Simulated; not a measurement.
# Timings for C3H4ClF: HF and r²SCAN

C3H4ClF (SMILES FCC=CCl) has 9 atoms, and is taken here as neutral and with spin multiplicity 1. A run at the r²SCAN-D4/def2-SVP level (94 basis functions) finished in 1.7 s, on 2 threads of an Arm Neoverse V2. Every run below took under ten seconds.

Neighbour distances: C–Cl 1.72 Å, C–F 1.37 Å, C–C 1.32 to 1.49 Å, C–H 1.08 to 1.10 Å. Single points, run with an electronic-structure code. Each one ran with 2 threads of an Arm Neoverse V2.
- r²SCAN-D4 (def2-SVP, 94 functions; no search from other starts): 1.7 s; energy −676.27994 hartree
- HF (STO-3G, 33 functions): 0.12 s; energy −667.10444 hartree

No ratio is drawn from the two times, since the runs differ in settings.

The r²SCAN-D4/def2-SVP run was launched with `dft run input.yaml --threads 2 --pin off --max-ram 4350MiB --events-out events.jsonl --progress --plain --runs-dir runs`.

Times are wall-clock times, each measured once on a shared host, where other jobs can slow it. The program was a development build of December 2026, and later builds may differ in speed. Unless noted, its times include a search for a lower state from other starts. Results belong to these settings; their convergence is not shown here.
